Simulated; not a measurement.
# What MP2 and CCSD(T) cost for CH11NSi4

CH11NSi4 has 17 atoms, and is taken here as neutral and with spin multiplicity 3, which need not be its ground state. A run at the CCSD(T)/def2-SVP level (155 basis functions) took 2.0 min, on 4 threads of an Arm Neoverse V1. Every run below took under five minutes.

Neighbour distances include: Si–Si 2.61 Å, Si–N 1.76 to 1.78 Å, Si–C 1.89 to 1.95 Å, Si–H 1.50 to 1.55 Å. No bond of normal length joins CH10NSi4 and H, which come within 1.64 Å. Single points, run with an electronic-structure code. Settings: unrestricted. Hardware for each run: 4 threads of an Arm Neoverse V1.

| Method | Basis | Energy (hartree) | Correlation energy (hartree) | Wall time | Notes |
| --- | --- | --- | --- | --- | --- |
| MP2 | def2-TZVPP (384 functions) | −1255.33105 | −0.86031 | 26 s | 22 frozen orbitals |
| CCSD(T) | def2-SVP (155 functions) | −1254.74332 | −0.79923 | 2.0 min | 22 frozen orbitals |

No ratio is drawn from the two times, since the runs differ in settings.

The CCSD(T)/def2-SVP run was launched with `dft run input.yaml --threads 4 --pin off --max-ram 7830MiB --events-out events.jsonl --progress --plain --runs-dir runs`.

Times are wall-clock times, each measured once on a host shared with other jobs, which makes it rough. The program was a development build of December 2026, and later builds may differ in speed. Unless noted, its times include a search for a lower state from other starts. The results hold for the settings shown, and need not be converged.
